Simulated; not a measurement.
# Timings for C3H15GeNSi2: LDA, CCSD(T) and more

C3H15GeNSi2 (SMILES C[Si](C)(C)[N]([SiH3])[GeH3]) has 22 atoms, and is taken here as neutral and with spin multiplicity 1. A run at the CCSD(T)/def2-TZVPP level (466 basis functions) needed 34 s, on one NVIDIA H100 GPU and 4 threads of an AMD EPYC 7R13 (Zen 3). Every run below took under a minute.

Neighbour distances include: Ge–N 1.85 Å, Si–N 1.72 to 1.75 Å, Si–C 1.87 Å, Ge–H 1.54 Å. Single points, computed with an electronic-structure code. Each run used one NVIDIA H100 GPU and 4 threads of an AMD EPYC 7R13 (Zen 3).

| Method | Basis | Energy (hartree) | Correlation energy (hartree) | HOMO–LUMO gap (eV) | Dipole (D) | Wall time | Notes |
| --- | --- | --- | --- | --- | --- | --- | --- |
| LDA | def2-TZVPP (466 functions) | −2827.13454 | – | 4.93 | – | 2.7 s |  |
| BLYP-D4 | def2-TZVPP (466 functions) | −2834.24217 | – | 5.16 | – | 2.5 s |  |
| B97M-V | def2-TZVPP (466 functions) | −2833.73543 | – | 5.70 | – | 6.0 s |  |
| r²SCAN-D4 | def2-TZVPP (466 functions) | −2834.10364 | – | 5.74 | 1.02 | 5.5 s | also forces |
| BHLYP-D4 | def2-TZVPP (466 functions) | −2834.16663 | – | 9.30 | – | 2.3 s |  |
| HSE06-D4 | def2-TZVPP (466 functions) | −2833.53259 | – | 6.47 | – | 3.4 s |  |
| PBE0-D4 | def2-TZVPP (466 functions) | −2833.55808 | – | 7.24 | – | 4.0 s |  |
| B2PLYP | def2-TZVPP (466 functions) | −2833.48835 | – | – | – | 4.5 s | 23 frozen orbitals |
| MP2 | def2-QZVPP (907 functions) | −2831.87205 | −1.59638 | – | – | 9.0 s | 23 frozen orbitals |
| RPA@PBE | def2-TZVPP (466 functions) | −2832.27183 | −2.16761 | – | – | 6.0 s | 23 frozen orbitals |
| CCSD(T) | def2-TZVPP (466 functions) | −2831.60731 | −1.40087 | – | – | 34 s | 23 frozen orbitals |

No ratio to LDA/def2-TZVPP is drawn for the higher levels, because of different settings or a GPU on a shared host.

The CCSD(T)/def2-TZVPP run was launched with `dft run in.yaml --threads 4 --pin off --events-out ev --progress --plain --max-ram 46080MiB --backend cuda --devices 0, --max-vram 37GiB`.

Times are wall-clock times, each measured once on a shared host, where other jobs can slow it. Other jobs may have used the GPU too. The times of the program are those of a development build of December 2026. Unless noted, its times include a search for a lower state from other starts. Results belong to these settings; their convergence is not shown here.
